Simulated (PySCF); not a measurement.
# C3HN2 at 4 levels of theory: results, times and hardware

C3HN2 (SMILES N#CC=C=[N-]) has 6 atoms, and is taken here with a charge of −1 and with spin multiplicity 1. A run at the CCSD(T)/6-31G** level (75 basis functions) finished in 19 s in PySCF, on 1 thread of an Arm Neoverse V2. Every run below took under a minute.

Neighbour distances: C–N 1.18 Å, C–C 1.40 Å, C–H 1.09 Å. Single points, computed with PySCF 2.14.0 (with in-house routines). Settings: ma-def2-TZVP (181 functions); density fitting. Each one ran with 1 thread of an Arm Neoverse V1.
- r²SCAN-D3(BJ): 17 s; energy −224.39916 hartree, HOMO–LUMO gap 3.52 eV
- PBE0-D3(BJ): 4.7 s; energy −224.25966 hartree, HOMO–LUMO gap 4.26 eV
- TPSSh-D3(BJ): 12 s; energy −224.53588 hartree, HOMO–LUMO gap 3.48 eV

With matching settings and hardware, TPSSh-D3(BJ) took about 0.72 times as long as r²SCAN-D3(BJ). A ratio under one can come from fewer iterations or a quieter host. No ratio to r²SCAN-D3(BJ) is drawn for PBE0-D3(BJ), since the runs differ in settings.

Another geometry was used too. Neighbour distances: C–N 1.22 Å, C–C 1.41 Å, C–H 1.10 Å. Single point, computed with PySCF 2.14.0. Settings: 6-31G** (75 functions). CCSD(T) (5 frozen orbitals) took 19 s on 1 thread of an Arm Neoverse V2. Result: energy −223.80562 hartree, correlation energy −0.74826 hartree.

The CCSD(T)/6-31G** run was launched with `OMP_NUM_THREADS=1 python calc.py`.

Times are wall-clock times, each measured once on a host shared with other jobs, which makes it rough. The results hold for the settings shown, and need not be converged.
